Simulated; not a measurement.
# WH3O4Cl: results and run times by method

WH3O4Cl (SMILES [O]=[W]([OH])([OH])([OH])[Cl]) has 9 atoms, and is taken here as neutral and with spin multiplicity 3, which need not be its ground state. A run at the B3LYP-D3(BJ)/def2-SVP level (121 basis functions) finished in 45 s, on 4 threads of an Arm Neoverse V1. Every run below took under ten minutes.

Neighbour distances: W–Cl 2.42 Å, W–O 1.70 to 1.88 Å, O–H 0.96 to 0.97 Å. Single points with forces, computed with an electronic-structure code. Settings: core potential. Each run used 4 threads of an Arm Neoverse V1.
- B3LYP-D3(BJ) (def2-SVP, 121 functions; restricted open-shell): 45 s; energy −829.70397 hartree, dipole 0.65 D
- ωB97X (def2-TZVPP, 264 functions; unrestricted): 7.6 min; energy −830.13193 hartree, dipole 0.93 D

No ratio is drawn from the two times, since the runs differ in settings.

The B3LYP-D3(BJ)/def2-SVP run was launched with `dft run in.yaml --threads 4 --pin off --events-out ev --progress --plain --max-ram 11315MiB`.

Times are wall-clock times, each measured once on a host shared with other jobs, which makes it rough. The times of the program are those of a development build of December 2026. Unless noted, its times include a search for a lower state from other starts. Results belong to these settings; their convergence is not shown here.
